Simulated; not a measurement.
# How long does r²SCAN take for C3H3KO?

C3H3KO has 8 atoms, and is taken here as neutral and with spin multiplicity 1. A run at the r²SCAN-D4/def2-SVP level (95 basis functions) needed 3.0 s, on 2 threads of an Intel Xeon at 2.5 GHz (Skylake/Cascade Lake).

Neighbour distances include: K–O 2.40 Å, K–C 2.72 to 2.92 Å, C–O 1.22 Å, C–C 1.37 to 1.39 Å. Single points, computed with an electronic-structure code. Hardware for each run: 2 threads of an Intel Xeon at 2.5 GHz (Skylake/Cascade Lake).

| Method | Basis | Energy (hartree) | HOMO–LUMO gap (eV) | Wall time | Notes |
| --- | --- | --- | --- | --- | --- |
| r²SCAN-D4 | def2-SVP (95 functions) | −790.84244 | 1.63 | 3.0 s | no search from other starts |
| HF | STO-3G (36 functions) | −780.74219 | – | 0.51 s |  |

No ratio is drawn from the two times, since the runs differ in settings.

The r²SCAN-D4/def2-SVP run was launched with `dft run input.yaml --threads 2 --pin off --max-ram 4350MiB --events-out events.jsonl --progress --plain --runs-dir runs`.

Times are wall-clock times, each measured once on a host shared with other jobs, which makes it rough. The program was a development build of December 2026, and later builds may differ in speed. Unless noted, its times include a search for a lower state from other starts. Results belong to these settings; their convergence is not shown here.
